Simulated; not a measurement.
# CH6AlGa at 2 levels of theory: results, times and hardware

CH6AlGa has 9 atoms, and is taken here with a charge of +1 and with spin multiplicity 2. A run at the HSE06-D3(BJ)/def2-SVP level (94 basis functions) needed 5.5 s, on 2 threads of an Intel Xeon Platinum 8581C (Emerald Rapids).

Neighbour distances include: Ga–C 1.96 Å, Al–C 1.94 Å, Ga–H 1.57 Å, Al–H 1.59 Å. Single point, run with an electronic-structure code. Settings: def2-SVP (94 functions); restricted open-shell. HSE06-D3(BJ) took 5.5 s on 2 threads of an Intel Xeon Platinum 8581C (Emerald Rapids). Result: energy −2207.82184 hartree.

Another geometry was used too. Neighbour distances: Ga–C 2.45 Å, Al–C 2.42 Å. No bond of normal length joins its 7 pieces, which come within 1.37 Å. The geometry need not be a minimum. Single point, computed with an electronic-structure code. Settings: def2-mTZVPP (107 functions); restricted open-shell. B3LYP5 took 3.3 s on 2 threads of an Intel Xeon Platinum 8581C (Emerald Rapids). Result: energy −2208.31100 hartree.

The HSE06-D3(BJ)/def2-SVP run was launched with `dft run in.yaml --threads 2 --pin off --events-out ev --progress --plain --max-ram 4352MiB`.

Times are wall-clock times, each measured once on a shared host, where other jobs can slow it. The times of the program are those of a development build of December 2026. Unless noted, its times include a search for a lower state from other starts. The results hold for the settings shown, and need not be converged.
